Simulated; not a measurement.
# C4H9F3NTa at 11 levels of theory: results, times and hardware

C4H9F3NTa (SMILES CC(C)(C)[N]=[Ta]([F])([F])[F]) has 18 atoms, and is taken here as neutral and with spin multiplicity 1. A run at the CCSD(T)/def2-TZVPP level (430 basis functions) needed 51 s, on one NVIDIA H100 GPU and 4 threads of an AMD EPYC 7R13 (Zen 3). Every run below took under a minute.

Neighbour distances include: Ta–F 1.88 Å, Ta–N 1.75 Å, C–N 1.44 Å, C–C 1.53 Å. Single points, run with an electronic-structure code. Settings: core potential. Each run used one NVIDIA H100 GPU and 4 threads of an AMD EPYC 7R13 (Zen 3).

| Method | Basis | Energy (hartree) | Correlation energy (hartree) | HOMO–LUMO gap (eV) | Dipole (D) | Wall time | Notes |
| --- | --- | --- | --- | --- | --- | --- | --- |
| LDA | def2-TZVPP (430 functions) | −565.71301 | – | 4.64 | – | 9.0 s |  |
| BLYP-D4 | def2-TZVPP (430 functions) | −569.54020 | – | 4.67 | – | 8.5 s |  |
| B97M-V | def2-TZVPP (430 functions) | −569.53796 | – | 5.19 | – | 17 s |  |
| r²SCAN-D4 | def2-TZVPP (430 functions) | −569.43385 | – | 5.16 | 1.26 | 12 s | also forces |
| HSE06-D4 | def2-TZVPP (430 functions) | −569.07016 | – | 6.17 | – | 11 s |  |
| PBE0-D4 | def2-TZVPP (430 functions) | −569.09652 | – | 6.95 | – | 12 s |  |
| r²SCANh-D4 | def2-TZVPP (430 functions) | −569.38259 | – | 5.99 | – | 7.5 s |  |
| B2PLYP | def2-TZVPP (430 functions) | −569.18908 | – | – | – | 9.5 s | 8 frozen orbitals |
| MP2 | def2-QZVPP (807 functions) | −568.62380 | −2.25457 | – | – | 9.0 s | 8 frozen orbitals |
| RPA@PBE | def2-TZVPP (430 functions) | −569.38172 | −3.16531 | – | – | 8.0 s | 8 frozen orbitals |
| CCSD(T) | def2-TZVPP (430 functions) | −568.51329 | −2.16821 | – | – | 51 s | 8 frozen orbitals |

No ratio to LDA/def2-TZVPP is drawn for the higher levels, because of different settings or a GPU on a shared host. A busy host probably lengthened several of these runs.

The CCSD(T)/def2-TZVPP run was launched with `dft run in.yaml --threads 4 --pin off --events-out ev --progress --plain --max-ram 66560MiB --backend cuda --devices 0, --max-vram 37GiB`.

Times are wall-clock times, each measured once on a shared host, where other jobs can slow it. Other jobs may have used the GPU too. The program was a development build of December 2026, and later builds may differ in speed. Unless noted, its times include a search for a lower state from other starts. Results belong to these settings; their convergence is not shown here.
